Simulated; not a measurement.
# What HF and MP2 cost for HfH4O2F4

HfH4O2F4 has 11 atoms, and is taken here as neutral and with spin multiplicity 1. A run at the MP2/def2-SVP level (136 basis functions) took 39 s, on 1 thread of an Intel Xeon at 2.7 GHz. Every run below took under a minute.

Neighbour distances: Hf–F 1.87 Å, Hf–O 2.20 Å, Hf–H 2.39 to 2.52 Å, O–H 0.97 to 0.98 Å. Single points with forces, computed with an electronic-structure code. Settings: def2-SVP (136 functions); core potential. Each run used 1 thread of an Intel Xeon at 2.7 GHz.

| Method | Energy (hartree) | Correlation energy (hartree) | HOMO–LUMO gap (eV) | Dipole (D) | Wall time | Notes |
| --- | --- | --- | --- | --- | --- | --- |
| HF | −597.18548 | – | 18.21 | 1.79 | 18 s |  |
| PBE0 | −599.61072 | – | 10.00 | 1.84 | 28 s |  |
| MP2 | −598.57611 | −1.39063 | – | – | 39 s | 6 frozen orbitals |

With matching settings and hardware, MP2 took about 1.4 times as long as PBE0.

The MP2 run was launched with `dft run run.yaml --threads 1 --pin off --max-ram 3480MiB --events-out events.jsonl --progress --plain --runs-dir runs`.

Times are wall-clock times, each measured once on a host shared with other jobs, which makes it rough. The program was a development build of December 2026, and later builds may differ in speed. Unless noted, its times include a search for a lower state from other starts. The results hold for the settings shown, and need not be converged.
